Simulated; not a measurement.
Timings for K3Bi: PBE, CCSD(T) and more

K3Bi has 4 atoms, and is taken here with a charge of +1 and with spin multiplicity 4, which need not be its ground state. A run at the CCSD(T)/def2-SVP level (98 basis functions) finished in 16 s, on 4 threads of an Arm Neoverse V2, building on an earlier run. Every run below took under a minute.

Neighbour distances: K–Bi 3.45 to 3.56 Å, K–K 4.86 Å. Single points, computed with an electronic-structure code. Settings: unrestricted; no search from other starts; core potential; started from an earlier run. Hardware for each run: 4 threads of an Arm Neoverse V2.

Method     Basis                      Energy (hartree)  Correlation energy (hartree)  Wall time  Notes
PBE-D4     def2-TZVP (149 functions)  −2013.66478       –                             3.8 s
r²SCAN-D4  def2-TZVP (149 functions)  −2014.28479       –                             9.5 s
B3LYP-D4   def2-TZVP (149 functions)  −2014.41228       –                             5.5 s
PBE0-D4    def2-TZVP (149 functions)  −2013.78866       –                             6.5 s
ωB97M-V    def2-TZVP (149 functions)  −2014.14234       –                             26 s
B2PLYP     def2-TZVP (149 functions)  −2013.61596       –                             7.5 s      19 frozen orbitals
MP2        def2-TZVP (149 functions)  −2011.84427       −0.86708                      2.6 s      19 frozen orbitals
RPA@PBE    def2-TZVP (149 functions)  −2012.18187       −1.23557                      6.5 s      19 frozen orbitals
CCSD(T)    def2-SVP (98 functions)    −2010.99396       −0.24733                      16 s       19 frozen orbitals

No ratio to PBE-D4/def2-TZVP is drawn for the higher levels, because of different settings or a start from an earlier run.

The CCSD(T)/def2-SVP run was launched with:
    dft run in.yaml --threads 4 --pin off --events-out ev --progress --plain --max-ram 3916MiB

Times are wall-clock times, each measured once on a shared host, where other jobs can slow it. The program was a development build of December 2026, and later builds may differ in speed. Results belong to these settings; their convergence is not shown here.
